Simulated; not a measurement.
# How long does PBE0 take for CH8FNOSi?

CH8FNOSi has 13 atoms, and is taken here as neutral and with spin multiplicity 1. A geometry optimisation at the PBE0-D4/def2-SVP level (114 basis functions) finished in 34 s, on 4 threads of an Arm Neoverse N1.

Neighbour distances at the start include: Si–O 1.66 Å, Si–N 1.79 Å, C–O 1.40 Å, Si–H 1.48 to 1.49 Å. No bond of normal length joins CH7NOSi and HF, which come within 2.31 Å. Geometry optimisation, run with an electronic-structure code. Settings: def2-SVP (114 functions); unrestricted. PBE0-D4 took 34 s on 4 threads of an Arm Neoverse N1. Result: energy −561.58217 hartree, dipole 4.27 D.

Neighbour distances at the start include: Si–O 1.74 Å, Si–N 1.72 Å, C–O 1.43 Å, Si–H 1.49 to 1.50 Å. No bond of normal length joins CH7NOSi and HF, which come within 2.24 Å. Geometry optimisation, run with an electronic-structure code. Settings: 6-31G* (95 functions). PBE-D4 took 11 s on 2 threads of an Intel Xeon Platinum 8581C (Emerald Rapids). Result: energy −561.79937 hartree, dipole 2.85 D.

The PBE0-D4/def2-SVP run was launched with `dft run input.yaml --threads 4 --pin off --max-ram 5120MiB --backend cpu --events-out ev --progress --plain --runs-dir out`.

Times are wall-clock times, each measured once on a shared host, where other jobs can slow it. The program was a development build of December 2026, and later builds may differ in speed. Unless noted, its times include a search for a lower state from other starts. Results belong to these settings; their convergence is not shown here.
